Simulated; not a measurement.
The cost of calculations on C4H5BrF2

C4H5BrF2 (SMILES FC(F)C1CC1Br) has 12 atoms, and is taken here as neutral and with spin multiplicity 1. A run at the r²SCAN-D4/def2-SVP level (141 basis functions) needed 2.2 s, on 4 threads of an Arm Neoverse V1. Every run below took under ten seconds.

Neighbour distances: C–Br 1.92 Å, C–F 1.35 to 1.36 Å, C–C 1.49 to 1.51 Å, C–H 1.08 to 1.10 Å. Single points, computed with an electronic-structure code. Each run used 4 threads of an Arm Neoverse V1.

Method     Basis                     Energy (hartree)  Wall time  Notes
r²SCAN-D4  def2-SVP (141 functions)  −2928.48402       2.2 s      no search from other starts
HF         STO-3G (53 functions)     −2893.24440       0.24 s

No ratio is drawn from the two times, since the runs differ in settings.

The r²SCAN-D4/def2-SVP run was launched with:
    dft run input.yaml --threads 4 --pin off --max-ram 7830MiB --events-out events.jsonl --progress --plain --runs-dir runs

Each time is the wall time of a single run on a host shared with other jobs, which makes it rough. The program was a development build of December 2026, and later builds may differ in speed. Unless noted, its times include a search for a lower state from other starts. Results belong to these settings; their convergence is not shown here.
